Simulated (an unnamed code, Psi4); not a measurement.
# SnHClF at 8 levels of theory: results, times and hardware

SnHClF (SMILES [F][SnH][Cl]) has 4 atoms, and is taken here as neutral and with spin multiplicity 2. A run at the revM06-L/def2-QZVPP level (239 basis functions) took 34 s in Psi4, on 1 thread of an Intel Xeon 6975P-C (Granite Rapids).

Neighbour distances: Sn–Cl 2.33 Å, Sn–F 1.92 Å, Sn–H 1.74 Å. Single points, computed with Psi4 1.11. Settings: unrestricted.

| Method | Basis | Energy (hartree) | Correlation energy (hartree) | Dipole (D) | Wall time | Hardware | Notes |
| --- | --- | --- | --- | --- | --- | --- | --- |
| B97-D | STO-3G (42 functions) | −6522.96054 | – | 3.08 | 4.2 s | 1 thread, Intel Xeon Platinum 8488C (Sapphire Rapids) |  |
| revM06-L | def2-QZVPP (239 functions) | −774.93550 | – | 2.89 | 34 s | 1 thread, Intel Xeon 6975P-C (Granite Rapids) | density fitting; core potential |
| r²SCAN | def2-SVP (63 functions) | −774.76044 | – | 2.89 | 22 s | 1 thread, Intel Xeon 6975P-C (Granite Rapids) | core potential; also forces |
| HF | def2-SVP (63 functions) | −772.68286 | – | 3.62 | 4.2 s | 1 thread, Intel Xeon 6975P-C (Granite Rapids) | core potential; also forces |
| ωB97M-V | STO-3G (42 functions) | −6519.69819 | – | 3.22 | 24 s | 1 thread, Intel Xeon Platinum 8488C (Sapphire Rapids) |  |
| MP2 | 3-21G (55 functions) | −6553.31847 | −0.20351 | – | 3.6 s | 1 thread, Intel Xeon Platinum 8488C (Sapphire Rapids) | 24 frozen orbitals |

With matching settings and hardware, ωB97M-V/STO-3G took about 5.6 times as long as B97-D/STO-3G. No ratio to B97-D/STO-3G is drawn for revM06-L/def2-QZVPP, r²SCAN/def2-SVP or MP2/3-21G, since the runs differ in hardware or settings.

Neighbour distances at the start: Sn–Cl 2.33 Å, Sn–F 1.91 Å, Sn–H 1.80 Å. Geometry optimisations, computed with the unnamed code. Settings: unrestricted; core potential.

| Method | Basis | Energy (hartree) | Dipole (D) |
| --- | --- | --- | --- |
| PBE-D4 | def2-SVPD (90 functions) | −774.49200 | 3.25 |
| B3LYP | def2-SVP (63 functions) | −774.83428 | 3.03 |

The revM06-L/def2-QZVPP run was launched with `python clfhsn.py`.

Times are wall-clock times, each measured once on a host shared with other jobs, which makes it rough. The results hold for the settings shown, and need not be converged.
